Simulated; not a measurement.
What PBE and CCSDT(Q) cost for CuN2

CuN2 has 3 atoms, and is taken here with a charge of +1 and with spin multiplicity 1. A run at the CCSDT(Q)/def2-SVP level (59 basis functions) took 63 s, on 1 thread of an Arm Neoverse V1. Every run below took under five minutes.

Neighbour distances: Cu–N 1.93 Å, N–N 1.09 Å. Single points, computed with an electronic-structure code. Settings: def2-SVP (59 functions). Hardware for each run: 1 thread of an Arm Neoverse V1.

Method          Energy (hartree)  Correlation energy (hartree)  HOMO–LUMO gap (eV)  Wall time  Notes
PBE             −1749.07056       –                             3.18                1.2 s
r²SCAN          −1749.36381       –                             –                   3.0 s      also forces
HF              −1747.32624       –                             –                   1.3 s      unrestricted
B3LYP           −1749.48656       –                             –                   1.6 s
HSE06           −1749.06958       –                             –                   1.6 s
ωB97X-V         −1749.25381       –                             –                   6.0 s
B2PLYP          −1749.02422       –                             –                   2.4 s      11 frozen orbitals
RPA@PBE         −1748.08133       −0.79562                      –                   2.9 s      11 frozen orbitals
MRCISD+Q(8,8)   −1747.90056       –                             –                   16 s       frozen core
SC-NEVPT2(8,8)  −1747.90086       –                             –                   12 s       frozen core
CCSD            −1747.88823       −0.56200                      –                   1.0 s      11 frozen orbitals
CCSD(T)         −1747.91169       −0.58545                      –                   4.3 s      11 frozen orbitals; also forces
CCSDT(Q)        −1747.91120       −0.58495                      –                   63 s       11 frozen orbitals

At the same numerical settings on the same kind of machine, SC-NEVPT2(8,8) took about 10 times as long as PBE, CCSD about 0.85 times and CCSDT(Q) about 52 times. A ratio under one can come from fewer iterations or a quieter host. No ratio to PBE is drawn for r²SCAN or CCSD(T), since the runs differ in settings. CCSDT(Q) lies 0.49 millihartree above CCSD(T).

The CCSDT(Q) run was launched with:
    dft run in.yaml --threads 1 --pin off --events-out ev --progress --plain --max-ram 2393MiB

Each time is the wall time of a single run on a host shared with other jobs, which makes it rough. The times of the program are those of a development build of December 2026. Unless noted, its times include a search for a lower state from other starts. Results belong to these settings; their convergence is not shown here.
